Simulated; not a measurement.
# What HF and r²SCAN cost for GaAlSiHF2

GaAlSiHF2 has 6 atoms, and is taken here with a charge of +1 and with spin multiplicity 3, which need not be its ground state. A run at the r²SCAN-D4/def2-SVP level (101 basis functions) needed 3.6 s, on 1 thread of an Intel Xeon 6975P-C (Granite Rapids).

Neighbour distances: Al–Si 2.42 Å, Si–F 1.95 Å, Al–F 1.69 Å, Al–H 1.53 Å. No bond of normal length joins AlSiHF2 and Ga, which come within 2.29 Å. Single points, run with an electronic-structure code. Settings: unrestricted. Hardware for each run: 1 thread of an Intel Xeon 6975P-C (Granite Rapids).
- r²SCAN-D4 (def2-SVP, 101 functions; no search from other starts): 3.6 s; energy −2656.14293 hartree
- HF (STO-3G, 47 functions): 17 s; energy −2622.08675 hartree

No ratio is drawn from the two times, since the runs differ in settings. ⟨S²⟩ of the unrestricted determinant reaches 2.22, against 2.00 for a pure spin state.

The r²SCAN-D4/def2-SVP run was launched with `dft run input.yaml --threads 1 --pin off --max-ram 2610MiB --events-out events.jsonl --progress --plain --runs-dir runs`.

Times are wall-clock times, each measured once on a host shared with other jobs, which makes it rough. The times of the program are those of a development build of December 2026. Unless noted, its times include a search for a lower state from other starts. Results belong to these settings; their convergence is not shown here.
